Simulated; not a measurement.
# BHClF at 2 levels of theory: results, times and hardware

BHClF has 4 atoms, and is taken here as neutral and with spin multiplicity 1. A geometry optimisation at the PBE0-D4/def2-SVP level (51 basis functions) took 24 s, on 1 thread of an Arm Neoverse V1. Every run below took under a minute.

Neighbour distances at the start: B–Cl 1.70 Å, F–H 0.93 Å. No bond of normal length joins BCl and HF, which come within 2.39 Å. Geometry optimisation, computed with an electronic-structure code. Settings: def2-TZVP (105 functions). CAM-B3LYP took 8.0 s on 4 threads of an Arm Neoverse V1. Result: energy −585.47522 hartree, dipole 5.03 D.

Neighbour distances at the start: B–Cl 1.71 Å, F–H 0.92 Å. No bond of normal length joins BCl and HF, which come within 2.38 Å. Geometry optimisation, computed with an electronic-structure code. Settings: def2-SVP (51 functions). PBE0-D4 took 24 s on 1 thread of an Arm Neoverse V1. Result: energy −584.89901 hartree, dipole 4.79 D.

The PBE0-D4/def2-SVP run was launched with `dft run input.yaml --threads 1 --pin off --max-ram 2048MiB --backend cpu --events-out ev --progress --plain --runs-dir out`.

Each time is the wall time of a single run on a host shared with other jobs, which makes it rough. The program was a development build of December 2026, and later builds may differ in speed. Unless noted, its times include a search for a lower state from other starts. The results hold for the settings shown, and need not be converged.
